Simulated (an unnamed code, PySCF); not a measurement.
# How long does CCSD(T) take for C4H10BCl?

C4H10BCl (SMILES CCB(Cl)CC) has 16 atoms, and is taken here as neutral and with spin multiplicity 1. A run at the CCSD(T)/def2-SVP level (138 basis functions) took 61 s in the unnamed code, on 4 threads of an Arm Neoverse V2.

Neighbour distances: B–Cl 1.77 Å, C–C 1.52 Å, B–C 1.56 Å, C–H 1.09 to 1.10 Å. Single points, run with the unnamed code. Each one ran with 4 threads of an Arm Neoverse V2.

| Method | Basis | Energy (hartree) | Correlation energy (hartree) | HOMO–LUMO gap (eV) | Dipole (D) | Wall time | Notes |
| --- | --- | --- | --- | --- | --- | --- | --- |
| LDA | def2-TZVPP (337 functions) | −640.34433 | – | 4.97 | – | 2.9 s |  |
| revPBE-D4 | def2-TZVPP (337 functions) | −643.52642 | – | 5.14 | – | 3.7 s |  |
| B97M-V | def2-TZVPP (337 functions) | −643.53556 | – | 5.91 | – | 17 s |  |
| r²SCAN-D4 | def2-TZVPP (337 functions) | −643.48757 | – | 5.74 | 1.55 | 9.0 s | also forces |
| HSE06-D4 | def2-TZVPP (337 functions) | −643.23797 | – | 6.66 | – | 6.5 s |  |
| PBE0-D4 | def2-TZVPP (337 functions) | −643.25876 | – | 7.45 | – | 6.0 s |  |
| ωB97X-V | def2-TZVPP (337 functions) | −643.51839 | – | 12.10 | – | 14 s |  |
| B2PLYP | def2-TZVPP (337 functions) | −643.32009 | – | – | – | 12 s | 10 frozen orbitals |
| MP2 | def2-TZVPP (337 functions) | −642.61007 | −0.99432 | – | – | 8.0 s | 10 frozen orbitals |
| RPA@PBE | def2-TZVPP (337 functions) | −643.24336 | −1.68515 | – | – | 12 s | 10 frozen orbitals |
| CCSD(T) | def2-SVP (138 functions) | −642.16077 | −0.89550 | – | – | 61 s | 10 frozen orbitals; no search from other starts |

On like hardware and at like settings, B2PLYP/def2-TZVPP took about 4.2 times as long as LDA/def2-TZVPP, MP2/def2-TZVPP about 2.8 times and RPA@PBE/def2-TZVPP about 4.0 times. No ratio to LDA/def2-TZVPP is drawn for r²SCAN-D4/def2-TZVPP or CCSD(T)/def2-SVP, since the runs differ in settings.

Another geometry was used too. Neighbour distances: B–Cl 1.77 Å, C–C 1.52 Å, B–C 1.57 Å, C–H 1.10 to 1.11 Å. NMR calculations, run with PySCF 2.14.0 (with in-house routines). Settings: pcSseg-1 (159 functions); density fitting. Hardware for each run: 1 thread of an Arm Neoverse V1.

| Method | Mean C shielding (ppm) | Mean H shielding (ppm) | HOMO–LUMO gap (eV) | Notes |
| --- | --- | --- | --- | --- |
| KT2 | 165.4 | 30.04 | 5.21 |  |
| PBE0 | 167.3 | 30.14 | 7.48 | also field gradients and fields on a grid |

The CCSD(T)/def2-SVP run was launched with `dft run in.yaml --threads 4 --pin off --events-out ev --progress --plain --max-ram 11315MiB`.

Times are wall-clock times, each measured once on a shared host, where other jobs can slow it. The times of the unnamed code are those of a development build of December 2026. Unless noted, its times include a search for a lower state from other starts. Results belong to these settings; their convergence is not shown here.
